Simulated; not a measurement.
# The cost of calculations on CCl2FGeNO

CCl2FGeNO has 7 atoms, and is taken here with a charge of +1 and with spin multiplicity 2. A run at the B3LYP-D4/def2-TZVPP level (256 basis functions) needed 84 s, on 2 threads of an AMD EPYC 7R13 (Zen 3). Every run below took under five minutes.

Neighbour distances include: Ge–Cl 2.11 Å, Ge–F 1.71 Å, Ge–N 1.79 Å, C–O 1.16 Å. Single points, run with an electronic-structure code. Settings: def2-TZVPP (256 functions); unrestricted. Hardware for each run: 2 threads of an AMD EPYC 7R13 (Zen 3).
- PBE-D4: 28 s; energy −3264.28133 hartree
- r²SCAN-D4: 46 s; energy −3265.03840 hartree
- B3LYP-D4: 84 s; energy −3265.29642 hartree
- PBE0-D4: 61 s; energy −3264.37683 hartree
- ωB97M-V: 2.3 min; energy −3264.98457 hartree

No ratio to PBE-D4 is drawn for the higher levels, because of searches for a lower state.

The B3LYP-D4 run was launched with `dft run in.yaml --threads 2 --pin off --events-out ev --progress --plain --max-ram 32768MiB --backend cpu`.

Each time is the wall time of a single run on a shared host, where other jobs can slow it. The program was a development build of December 2026, and later builds may differ in speed. Unless noted, its times include a search for a lower state from other starts. Results belong to these settings; their convergence is not shown here.
